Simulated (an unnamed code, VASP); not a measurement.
La: results and run times by method

The system is a crystal of composition La. A run at the PBE0-D4 level (1 atom, 6×6×6 k mesh) finished in 28 min in VASP, with 1 MPI rank on an Intel Xeon Platinum 8259CL (Cascade Lake).

Cell: 1 atom, space group Im-3m, edges of 3.679 Å, angles of 109.5°, 38.32 Å³ per atom. Single points, computed with VASP 6.6.1. Settings: no spin polarisation.

Method      Basis             k mesh    Gap (eV)  Pressure (GPa)  Wall time  Hardware                                                 Notes
PBE         PAW (La), 440 eV  10×10×10  none      −0.5            52 s       1 MPI rank, Intel Xeon Platinum 8488C (Sapphire Rapids)  also bands on a path
r²SCAN      PAW (La), 550 eV  9×9×9     none      −0.2            81 s       1 MPI rank, Intel Xeon Platinum 8259CL (Cascade Lake)    also fields on a grid
PBE0-D4     PAW (La), 400 eV  6×6×6     none      0.0             28 min     1 MPI rank, Intel Xeon Platinum 8259CL (Cascade Lake)
r²SCAN0-D4  PAW (La), 440 eV  6×6×6     none      1.0             22 min     1 MPI rank, Intel Xeon Platinum 8259CL (Cascade Lake)

No ratio to PBE is drawn for r²SCAN, PBE0-D4 or r²SCAN0-D4, since the runs differ in hardware and settings. The times of r²SCAN, PBE0-D4 and r²SCAN0-D4 include a first step with PBE, which took 22 s, 9.3 s and 17 s.

Starting cell: 1 atom, space group Pm-3m, edges of 3.432 Å, angles of 90°, 40.41 Å³ per atom. Relaxations of cell and atoms, computed with the unnamed code. Settings: a 9×9×9 k mesh; no spin polarisation.

Method  Basis                      Relaxed volume (Å³/atom)  Gap (eV)  Notes
PBEsol  PAW (another set), 420 eV  33.45                     none      also fields on a grid
r²SCAN  PAW (another set), 500 eV  35.89                     none

Each step of the PBE0-D4 run was launched with:
    mpirun -np 1 vasp_std > vasp.out

Times are wall-clock times, each measured once on a host shared with other jobs, which makes it rough. The unnamed code was a development build of December 2026. The results hold for the settings shown, and need not be converged.
